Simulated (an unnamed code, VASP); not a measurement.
# What r²SCAN cost for AlAsS4

The system is a crystal of composition AlAsS4. A relaxation of cell and atoms at the r²SCAN level (6 atoms, 6×6×6 k mesh) needed 4.4 min in the unnamed code, on 1 thread of an Arm Neoverse V1.

Starting cell: 6 atoms, space group I-4, edges of 5.787 Å, angles of 122.4°, 122.4° and 85.9°, 21.95 Å³ per atom. Relaxation of cell and atoms, run with the unnamed code. Settings: plane waves to 500 eV with PAW; a 6×6×6 k mesh; no spin polarisation. r²SCAN took 4.4 min on 1 thread of an Arm Neoverse V1. Result: relaxed volume 24.33 Å³/atom, gap 2.01 eV.

Starting cell: 6 atoms, space group I-4, edges of 5.726 Å, angles of 122.4°, 122.4° and 85.9°, 21.27 Å³ per atom. Relaxation of cell and atoms, run with VASP 6.6.1. Settings: plane waves to 500 eV with PAW (Al, As, S); a 6×6×6 k mesh; no spin polarisation; LDA. Result: relaxed volume 22.12 Å³/atom, gap 1.25 eV.

The r²SCAN run was launched with `dft run input.yaml --threads 1 --pin off --max-ram 2560MiB --backend cpu --events-out ev --progress --plain --runs-dir out`.

Times are wall-clock times, each measured once on a host shared with other jobs, which makes it rough. The times of the unnamed code are those of a development build of December 2026. Gaps are read on the k mesh, which can miss the band edges. The results hold for the settings shown, and need not be converged.
